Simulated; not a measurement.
Timings for CaI2: PBE, CCSD(T) and more

CaI2 has 3 atoms, and is taken here as neutral and with spin multiplicity 3, which need not be its ground state. A run at the CCSD(T)/def2-TZVPP level (136 basis functions) needed 47 s, on 4 threads of an Arm Neoverse V2, building on an earlier run. Every run below took under a minute.

Neighbour distances: Ca–I 3.04 Å. Single points, run with an electronic-structure code. Settings: unrestricted; no search from other starts; core potential; started from an earlier run. Each run used 4 threads of an Arm Neoverse V2.

Method        Basis                       Energy (hartree)  Correlation energy (hartree)  Wall time  Notes
BLYP-D4       def2-TZVP (136 functions)   −1272.95599       –                             8.5 s
PBE-D4        def2-TZVP (136 functions)   −1272.80467       –                             8.5 s
r²SCAN-D4     def2-TZVP (136 functions)   −1273.24315       –                             13 s
B3LYP-D4      def2-TZVP (136 functions)   −1273.25876       –                             12 s
CAM-B3LYP-D4  def2-TZVP (136 functions)   −1273.06653       –                             21 s
PBE0-D4       def2-TZVP (136 functions)   −1272.89027       –                             13 s
MP2           def2-TZVP (136 functions)   −1271.29741       −1.15949                      6.0 s      13 frozen orbitals
CCSD(T)       def2-TZVPP (136 functions)  −1271.28412       −1.14621                      47 s       13 frozen orbitals

No ratio to PBE-D4/def2-TZVP is drawn for the higher levels, because of different settings or a start from an earlier run.

The CCSD(T)/def2-TZVPP run was launched with:
    dft run in.yaml --threads 4 --pin off --events-out ev --progress --plain --max-ram 3916MiB

Times are wall-clock times, each measured once on a shared host, where other jobs can slow it. The program was a development build of December 2026, and later builds may differ in speed. Results belong to these settings; their convergence is not shown here.
